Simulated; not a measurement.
# How long does r²SCAN take for BSiN2H7?

BSiN2H7 has 11 atoms, and is taken here as neutral and with spin multiplicity 1. A run at the r²SCAN-D4/def2-SVP level (95 basis functions) finished in 1.7 s, on 2 threads of an Arm Neoverse V2.

Neighbour distances include: Si–N 1.69 Å, B–N 1.28 Å, Si–H 1.47 to 1.48 Å, N–H 1.01 Å. No bond of normal length joins BSiNH4 and NH3, which come within 1.96 Å. Single points, computed with an electronic-structure code. Each one ran with 2 threads of an Arm Neoverse V2.
- r²SCAN-D4 (def2-SVP, 95 functions; no search from other starts): 1.7 s; energy −427.77527 hartree, HOMO–LUMO gap 5.46 eV
- HF (STO-3G, 31 functions): 0.14 s; energy −421.51852 hartree

No ratio is drawn from the two times, since the runs differ in settings.

The r²SCAN-D4/def2-SVP run was launched with `dft run input.yaml --threads 2 --pin off --max-ram 4350MiB --events-out events.jsonl --progress --plain --runs-dir runs`.

Times are wall-clock times, each measured once on a shared host, where other jobs can slow it. The times of the program are those of a development build of December 2026. Unless noted, its times include a search for a lower state from other starts. The results hold for the settings shown, and need not be converged.
